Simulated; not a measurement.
AlBSiH5 at 6 levels of theory: results, times and hardware

AlBSiH5 has 8 atoms, and is taken here as neutral and with spin multiplicity 2. A run at the CCSD(T)/def2-TZVPP level (185 basis functions) finished in 6.1 min, on 2 threads of an Arm Neoverse V2. Every run below took under ten minutes.

Neighbour distances include: B–Si 1.91 Å, Al–B 2.10 Å, Si–H 1.49 Å, Al–H 1.59 Å. Single points, computed with an electronic-structure code. Settings: def2-TZVPP (185 functions); unrestricted. Hardware for each run: 2 threads of an Arm Neoverse V2.

Method     Energy (hartree)  Correlation energy (hartree)  Wall time  Notes
PBE-D4     −559.36327        –                             3.1 s
r²SCAN-D4  −559.62557        –                             6.0 s
B3LYP-D4   −559.76408        –                             4.0 s
PBE0-D4    −559.42500        –                             3.6 s
ωB97M-V    −559.62687        –                             12 s
CCSD(T)    −558.73487        −0.35312                      6.1 min    11 frozen orbitals

No ratio to PBE-D4 is drawn for the higher levels, because of different settings or searches for a lower state.

The CCSD(T) run was launched with:
    dft run in.yaml --threads 2 --pin off --events-out ev --progress --plain --max-ram 4352MiB

Times are wall-clock times, each measured once on a host shared with other jobs, which makes it rough. The times of the program are those of a development build of December 2026. Unless noted, its times include a search for a lower state from other starts. Results belong to these settings; their convergence is not shown here.
